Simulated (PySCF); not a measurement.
# ReOF5: results and run times by method

ReOF5 has 7 atoms, and is taken here as neutral and with spin multiplicity 1. A run at the PBE0 level (116 basis functions) took 6.7 s in PySCF, on 2 threads of an Arm Neoverse V1, building on an earlier run. Every run below took under a minute.

Neighbour distances: Re–F 1.86 to 1.91 Å, Re–O 1.71 Å. Single points with forces, run with PySCF 2.14.0. Settings: Re def2-SVP with ECP60, O def2-SVP, F def2-SVP (116 functions); density fitting; started from an earlier run. Each one ran with 2 threads of an Arm Neoverse V1.

| Method | Energy (hartree) | HOMO–LUMO gap (eV) | Dipole (D) | Wall time |
| --- | --- | --- | --- | --- |
| BLYP | −652.42004 | 3.11 | 0.97 | 7.0 s |
| TPSS | −652.51080 | 3.25 | 1.00 | 10 s |
| PBE0 | −651.84140 | 5.54 | 1.32 | 6.7 s |
| ωB97X | −652.27507 | 10.11 | 1.46 | 8.3 s |

No ratio to BLYP is drawn for TPSS, PBE0 or ωB97X, because of a start from an earlier run.

The PBE0 run was launched with `OMP_NUM_THREADS=2 python run.py`.

Times are wall-clock times, each measured once on a host shared with other jobs, which makes it rough. Results belong to these settings; their convergence is not shown here.
